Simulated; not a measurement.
# TaB2Si5: results and run times by method

The system is a crystal of composition TaB2Si5. A run at the r²SCAN level (8 atoms, 12×12×4 k mesh) finished in 36 s, on 1 thread of an Intel Xeon Platinum 8488C (Sapphire Rapids).

Cell: 8 atoms, space group P3m1, edges of 2.996, 2.996 and 13.577 Å, angles of 90°, 90° and 120°, 13.19 Å³ per atom. Single points with forces and stress, run with an electronic-structure code. Settings: no spin polarisation. Each one ran with 1 thread of an Intel Xeon Platinum 8488C (Sapphire Rapids).

| Method | Basis | k mesh | Gap (eV) | Pressure (GPa) | Largest force (eV/Å) | Wall time |
| --- | --- | --- | --- | --- | --- | --- |
| PBE | PAW, 420 eV | 12×12×2 | none | 0.0 | 0.048 | 8.4 s |
| r²SCAN | PAW, 500 eV | 12×12×4 | none | −2.3 | 0.200 | 36 s |

No cost ratio is given, since the runs differ in settings.

The r²SCAN run was launched with `dft run input.yaml --threads 1 --pin off --max-ram 2560MiB --backend cpu --events-out ev --progress --plain --runs-dir out`.

Each time is the wall time of a single run on a host shared with other jobs, which makes it rough. The times of the program are those of a development build of December 2026. The results hold for the settings shown, and need not be converged.
